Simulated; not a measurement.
# Timings for Al4Sb4: PBE, PBE-QIDH and more

Al4Sb4 has 8 atoms, and is taken here as neutral and with spin multiplicity 1. A run at the PBE-QIDH/def2-TZVPD level (396 basis functions) took 56 s, on 4 threads of an Arm Neoverse V2, building on an earlier run.

Neighbour distances: Al–Sb 2.71 Å, Al–Al 2.93 Å. Single points, computed with an electronic-structure code. Settings: def2-TZVPD (396 functions); no search from other starts; core potential. Hardware for each run: 4 threads of an Arm Neoverse V2.

| Method | Energy (hartree) | HOMO–LUMO gap (eV) | Wall time | Notes |
| --- | --- | --- | --- | --- |
| PBE-D4 | −1930.51917 | 0.27 | 17 s | started from an earlier run |
| PBE0-D4 | −1930.63914 | 1.56 | 38 s |  |
| PBE-QIDH | −1929.46443 | – | 56 s | 36 frozen orbitals; started from an earlier run |

No ratio to PBE-D4 is drawn for PBE0-D4 or PBE-QIDH, because of different settings or a start from an earlier run.

The PBE-QIDH run was launched with `dft run in.yaml --threads 4 --pin off --events-out ev --progress --plain --max-ram 6963MiB`.

Each time is the wall time of a single run on a shared host, where other jobs can slow it. The program was a development build of December 2026, and later builds may differ in speed. The results hold for the settings shown, and need not be converged.
